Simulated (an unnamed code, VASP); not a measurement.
SrZrBr6: results and run times by method

The system is a crystal of composition SrZrBr6. A relaxation of cell and atoms at the r²SCAN+rVV10 level (8 atoms, 4×4×4 k mesh) took 73 s in the unnamed code, on 4 threads of an Arm Neoverse V1.

Starting cell: 8 atoms, space group R-3, edges of 7.229 Å, angles of 108.7°, 37.40 Å³ per atom. Relaxation of cell and atoms, computed with the unnamed code. Further output: fields on a grid. Settings: plane waves to 500 eV with PAW; a 4×4×4 k mesh; no spin polarisation. r²SCAN+rVV10 took 73 s on 4 threads of an Arm Neoverse V1. Result: relaxed volume 34.62 Å³/atom, gap 2.74 eV.

Starting cell: 8 atoms, space group P1, edges of 7.304, 7.281 and 7.249 Å, angles of 108.7°, 108.6° and 109.7°, 37.75 Å³ per atom. Relaxation of cell and atoms, run with VASP 6.6.1. Settings: plane waves to 500 eV with PAW (Br, Sr_sv, Zr_sv); a 4×4×4 k mesh; no spin polarisation; PBEsol. Result: relaxed volume 37.31 Å³/atom, gap 2.42 eV.

The r²SCAN+rVV10 run was launched with:
    dft run input.yaml --threads 4 --pin off --max-ram 4608MiB --backend cpu --events-out ev --progress --plain --runs-dir out

Each time is the wall time of a single run on a host shared with other jobs, which makes it rough. The times of the unnamed code are those of a development build of December 2026. Gaps are read on the k mesh, which can miss the band edges. Results belong to these settings; their convergence is not shown here.
